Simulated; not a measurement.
# C3H2Cl3F: results and run times by method

C3H2Cl3F (SMILES FC(Cl)(Cl)C=CCl) has 9 atoms, and is taken here as neutral and with spin multiplicity 3, which need not be its ground state. A run at the PBE0/def2-SVPD level (180 basis functions) needed 10 s, on 2 threads of an Intel Xeon at 2.7 GHz. Every run below took under a minute.

Neighbour distances: C–Cl 1.72 to 1.81 Å, C–F 1.35 Å, C–C 1.35 to 1.49 Å, C–H 1.10 Å. Single point, computed with an electronic-structure code. Settings: def2-SVPD (180 functions); unrestricted. PBE0 took 10 s on 2 threads of an Intel Xeon at 2.7 GHz. Result: energy −1594.55003 hartree.

Another geometry was used too. Neighbour distances: C–Cl 1.70 to 1.79 Å, C–F 1.35 Å, C–C 1.33 to 1.48 Å, C–H 1.08 Å. Single point, computed with an electronic-structure code. Settings: def2-SVP (120 functions); unrestricted; no search from other starts. r²SCAN-D4 took 4.8 s on 2 threads of an Intel Xeon at 2.7 GHz. Result: energy −1595.00431 hartree.

The PBE0/def2-SVPD run was launched with `dft run input.yaml --threads 2 --pin off --max-ram 4350MiB --events-out events.jsonl --progress --plain --runs-dir runs`.

Each time is the wall time of a single run on a shared host, where other jobs can slow it. The times of the program are those of a development build of December 2026. Unless noted, its times include a search for a lower state from other starts. The results hold for the settings shown, and need not be converged.
